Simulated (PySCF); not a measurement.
# The cost of calculations on C16H13F2NO

C16H13F2NO (SMILES FCC1(c2ccc(F)cc2)CC(c2ccccc2)=NO1) has 33 atoms, and is taken here as neutral and with spin multiplicity 1. An NMR calculation at the B3LYP/pcSseg-1 level (405 basis functions) finished in 6.4 min in PySCF, on 1 thread of an AMD EPYC 9R14 (Zen 4). Every run below took under ten minutes.

Neighbour distances include: C–F 1.35 to 1.37 Å, N–O 1.36 Å, C–O 1.45 Å, C–N 1.27 Å. NMR calculations, computed with PySCF 2.14.0 (with in-house routines). Settings: pcSseg-1 (405 functions); density fitting. Hardware for each run: 1 thread of an AMD EPYC 9R14 (Zen 4).
- PBE: 7.7 min; mean C shielding 57.8 ppm, mean H shielding 25.04 ppm, HOMO–LUMO gap 3.38 eV
- B3LYP: 6.4 min; mean C shielding 54.7 ppm, mean H shielding 25.24 ppm, HOMO–LUMO gap 4.92 eV
- PBE0: 5.9 min; mean C shielding 60.7 ppm, mean H shielding 25.02 ppm, HOMO–LUMO gap 5.31 eV

No ratio to PBE is drawn for B3LYP or PBE0, because of possibly different loads on the hosts. A busy host probably lengthened the runs of PBE, B3LYP and PBE0.

Times are wall-clock times, each measured once on a host shared with other jobs, which makes it rough. Results belong to these settings; their convergence is not shown here.
